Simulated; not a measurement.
# Timings for CHBrFSi: r²SCAN, CCSD(T) and more

CHBrFSi (SMILES F[Si]=CBr) has 5 atoms, and is taken here as neutral and with spin multiplicity 2. A run at the CCSD(T)/def2-SVP level (83 basis functions) finished in 11 s, on 1 thread of an AMD EPYC 9R45 (Zen 5). Every run below took under a minute.

Neighbour distances: C–Br 1.85 Å, Si–F 1.65 Å, Si–C 1.88 Å, C–H 1.10 Å. Single points, computed with an electronic-structure code. Settings: unrestricted. Each one ran with 1 thread of an AMD EPYC 9R45 (Zen 5).
- PBE0 (def2-TZVPD, 186 functions; also forces): 7.2 s; energy −3001.67698 hartree, dipole 1.31 D
- MP2 (def2-TZVPP, 166 functions; 16 frozen orbitals): 8.4 s; energy −3000.04529 hartree, correlation energy −0.75472 hartree
- CCSD(T) (def2-SVP, 83 functions; 16 frozen orbitals): 11 s; energy −2999.34097 hartree, correlation energy −0.64683 hartree

No ratio to PBE0/def2-TZVPD is drawn for MP2/def2-TZVPP or CCSD(T)/def2-SVP, since the runs differ in settings.

Another geometry was used too. Neighbour distances: C–Br 1.89 Å, Si–F 1.63 Å, Si–C 1.84 Å, C–H 1.09 Å. Single point, run with an electronic-structure code. Settings: def2-SVP (83 functions); unrestricted; no search from other starts. r²SCAN-D4 took 1.7 s on 1 thread of an AMD EPYC 9R45 (Zen 5). Result: energy −3001.54574 hartree.

The CCSD(T)/def2-SVP run was launched with `dft run input.yaml --threads 1 --pin off --max-ram 2610MiB --events-out events.jsonl --progress --plain --runs-dir runs`.

Each time is the wall time of a single run on a host shared with other jobs, which makes it rough. The times of the program are those of a development build of December 2026. Unless noted, its times include a search for a lower state from other starts. The results hold for the settings shown, and need not be converged.
